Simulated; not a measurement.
# Timings for LiYSe2: PBEsol and r²SCAN

The system is a crystal of composition LiYSe2. A relaxation of cell and atoms at the r²SCAN+rVV10 level (4 atoms, 6×6×6 k mesh) finished in 84 s, on 2 threads of an Arm Neoverse V2. Every run below took under five minutes.

Starting cell: 4 atoms, space group R3m, edges of 7.228 Å, angles of 35.6°, 28.65 Å³ per atom. Relaxation of cell and atoms, computed with an electronic-structure code. Settings: plane waves to 500 eV with PAW; a 6×6×6 k mesh; no spin polarisation. r²SCAN+rVV10 took 84 s on 2 threads of an Arm Neoverse V2. Result: relaxed volume 29.14 Å³/atom, gap 2.18 eV.

Starting cell: 8 atoms, space group P1, edges of 7.254, 7.239 and 14.696 Å, angles of 35.3°, 35.3° and 35.7°, 28.98 Å³ per atom. Relaxation of cell and atoms, run with an electronic-structure code. Settings: plane waves to 420 eV with PAW; a 6×6×2 k mesh; no spin polarisation. PBEsol took 92 s on 2 threads of an Arm Neoverse V2. Result: relaxed volume 28.63 Å³/atom, gap 1.87 eV.

The r²SCAN+rVV10 run was launched with `dft run input.yaml --threads 2 --pin off --max-ram 2211MiB --backend cpu --events-out ev --progress --plain --runs-dir out`.

Each time is the wall time of a single run on a shared host, where other jobs can slow it. The program was a development build of December 2026, and later builds may differ in speed. Gaps are read on the k mesh, which can miss the band edges. Results belong to these settings; their convergence is not shown here.
